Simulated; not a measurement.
The cost of calculations on GaSiNH2O

GaSiNH2O has 6 atoms, and is taken here as neutral and with spin multiplicity 3, which need not be its ground state. A run at the PBE0/def2-TZVPD level (192 basis functions) finished in 10 s, on 2 threads of an Arm Neoverse V2.

Neighbour distances: Ga–O 1.81 Å, Si–O 1.68 Å, Si–N 1.73 Å, N–H 1.02 Å. Single point, computed with an electronic-structure code. Settings: def2-TZVPD (192 functions); unrestricted. PBE0 took 10 s on 2 threads of an Arm Neoverse V2. Result: energy −2345.06095 hartree.

Another geometry was used too. Neighbour distances: Ga–O 1.77 Å, Si–O 1.63 Å, Si–N 1.72 Å, N–H 1.01 Å. Single point, run with an electronic-structure code. Settings: def2-SVP (88 functions); unrestricted; no search from other starts. r²SCAN-D4 took 3.6 s on 2 threads of an Arm Neoverse V2. Result: energy −2344.96583 hartree.

The PBE0/def2-TZVPD run was launched with:
    dft run input.yaml --threads 2 --pin off --max-ram 4350MiB --events-out events.jsonl --progress --plain --runs-dir runs

Times are wall-clock times, each measured once on a host shared with other jobs, which makes it rough. The program was a development build of December 2026, and later builds may differ in speed. Unless noted, its times include a search for a lower state from other starts. The results hold for the settings shown, and need not be converged.
